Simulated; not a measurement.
# The cost of calculations on CH3AlF2O2

CH3AlF2O2 (SMILES OC=[O+][AlH-]([F])[F]) has 9 atoms, and is taken here as neutral and with spin multiplicity 1. A run at the CCSD(T)/def2-SVP level (103 basis functions) finished in 8.4 s, on 2 threads of an Arm Neoverse V2. Every run below took under ten seconds.

Neighbour distances include: Al–F 1.67 to 1.74 Å, Al–O 1.92 Å, C–O 1.24 to 1.28 Å, Al–H 1.57 Å. Single points, computed with an electronic-structure code. Hardware for each run: 2 threads of an Arm Neoverse V2.

| Method | Basis | Energy (hartree) | Correlation energy (hartree) | Wall time | Notes |
| --- | --- | --- | --- | --- | --- |
| MP2 | def2-TZVPP (239 functions) | −631.74266 | −1.21322 | 4.2 s | 10 frozen orbitals |
| CCSD(T) | def2-SVP (103 functions) | −630.94235 | −0.98153 | 8.4 s | 10 frozen orbitals |

No cost ratio is given, since the runs differ in settings.

Another geometry was used too. Neighbour distances include: Al–F 1.66 to 1.69 Å, Al–O 1.92 Å, C–O 1.22 to 1.28 Å, Al–H 1.50 Å. Single point, run with an electronic-structure code. Settings: def2-SVP (103 functions); no search from other starts. r²SCAN-D4 took 1.6 s on 2 threads of an Arm Neoverse V2. Result: energy −632.08943 hartree.

The CCSD(T)/def2-SVP run was launched with `dft run input.yaml --threads 2 --pin off --max-ram 4350MiB --events-out events.jsonl --progress --plain --runs-dir runs`.

Times are wall-clock times, each measured once on a shared host, where other jobs can slow it. The times of the program are those of a development build of December 2026. Unless noted, its times include a search for a lower state from other starts. The results hold for the settings shown, and need not be converged.
